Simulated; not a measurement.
# C5H2BrNSe at 3 levels of theory: results, times and hardware

C5H2BrNSe (SMILES N#Cc1ccc(Br)[se]1) has 10 atoms, and is taken here as neutral and with spin multiplicity 1. A run at the CCSD(T)/def2-SVP level (158 basis functions) finished in 3.3 min, on 2 threads of an Intel Xeon at 2.5 GHz (Skylake/Cascade Lake). Every run below took under five minutes.

Neighbour distances include: C–Br 1.88 Å, C–Se 1.88 to 1.89 Å, C–N 1.16 Å, C–C 1.37 to 1.42 Å. Single points, computed with an electronic-structure code. Each run used 2 threads of an Intel Xeon at 2.5 GHz (Skylake/Cascade Lake).

| Method | Basis | Energy (hartree) | Correlation energy (hartree) | Wall time | Notes |
| --- | --- | --- | --- | --- | --- |
| MP2 | def2-TZVPP (310 functions) | −5218.76666 | −1.51299 | 68 s | 24 frozen orbitals |
| CCSD(T) | def2-SVP (158 functions) | −5217.69158 | −1.32955 | 3.3 min | 24 frozen orbitals |

No cost ratio is given, since the runs differ in settings.

Another geometry was used too. Neighbour distances include: C–Br 1.88 Å, C–Se 1.87 to 1.88 Å, C–N 1.15 Å, C–C 1.36 to 1.41 Å. Single point, computed with an electronic-structure code. Settings: def2-SVP (158 functions); no search from other starts. r²SCAN-D4 took 7.8 s on 2 threads of an Intel Xeon at 2.5 GHz (Skylake/Cascade Lake). Result: energy −5221.21932 hartree, HOMO–LUMO gap 3.61 eV.

The CCSD(T)/def2-SVP run was launched with `dft run input.yaml --threads 2 --pin off --max-ram 5220MiB --events-out events.jsonl --progress --plain --runs-dir runs`.

Each time is the wall time of a single run on a host shared with other jobs, which makes it rough. The program was a development build of December 2026, and later builds may differ in speed. Unless noted, its times include a search for a lower state from other starts. Results belong to these settings; their convergence is not shown here.
